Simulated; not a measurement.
# Timings for C3H11NSSi2: r²SCAN, CCSD(T) and more

C3H11NSSi2 (SMILES C[SiH]1CCN[SiH2]S1) has 18 atoms, and is taken here as neutral and with spin multiplicity 1. A run at the CCSD(T)/def2-SVP level (165 basis functions) finished in 53 s, on 4 threads of an Arm Neoverse V1. Every run below took under a minute.

Neighbour distances include: Si–S 2.18 Å, Si–N 1.74 Å, Si–C 1.89 to 1.90 Å, C–N 1.46 Å. Single points, computed with an electronic-structure code. Each one ran with 4 threads of an Arm Neoverse V1.

| Method | Basis | Energy (hartree) | Correlation energy (hartree) | Wall time | Notes |
| --- | --- | --- | --- | --- | --- |
| MP2 | def2-TZVPP (404 functions) | −1151.20745 | −1.14938 | 16 s | 19 frozen orbitals |
| CCSD(T) | def2-SVP (165 functions) | −1150.55088 | −1.03330 | 53 s | 19 frozen orbitals |

No ratio is drawn from the two times, since the runs differ in settings.

Another geometry was used too. Neighbour distances include: Si–S 2.16 Å, Si–N 1.71 Å, Si–C 1.89 to 1.91 Å, C–N 1.45 Å. Single point, run with an electronic-structure code. Settings: def2-SVP (165 functions); no search from other starts. r²SCAN-D4 took 3.6 s on 4 threads of an Arm Neoverse V1. Result: energy −1152.34767 hartree.

The CCSD(T)/def2-SVP run was launched with `dft run input.yaml --threads 4 --pin off --max-ram 7830MiB --events-out events.jsonl --progress --plain --runs-dir runs`.

Each time is the wall time of a single run on a shared host, where other jobs can slow it. The times of the program are those of a development build of December 2026. Unless noted, its times include a search for a lower state from other starts. Results belong to these settings; their convergence is not shown here.
